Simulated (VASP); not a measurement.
# The cost of calculations on Ag5C

The system is a slab of composition Ag5C. A run at the r²SCAN level (6 atoms, 12×12×1 k mesh) finished in 33 min in VASP, with 1 MPI rank on an Intel Xeon.

Cell: 6 atoms, edges of 2.904, 2.904 and 28.496 Å, angles of 90°, 90° and 120°. Single point with forces and stress, computed with VASP 6.6.1. Settings: plane waves to 580 eV with PAW (Ag, C); a 12×12×1 k mesh; no spin polarisation. r²SCAN took 33 min with 1 MPI rank on an Intel Xeon. Result: no gap, largest force 0.073 eV/Å.

The time of r²SCAN includes a first step with PBE, which took 8.5 min.

Another structure of this composition: 6 atoms, edges of 2.892, 2.892 and 28.445 Å, angles of 90°, 90° and 60°. Single point with forces and stress, computed with VASP 6.6.1. Settings: plane waves to 520 eV with PAW (Ag, C); a 12×12×1 k mesh; no spin polarisation. PBE took 6.9 min with 1 MPI rank on an Intel Xeon Platinum 8259CL (Cascade Lake). Result: no gap, largest force 0.114 eV/Å.

Each step of the r²SCAN run was launched with `mpirun -np 1 vasp_std > vasp.out`.

Times are wall-clock times, each measured once on a host shared with other jobs, which makes it rough. Results belong to these settings; their convergence is not shown here.
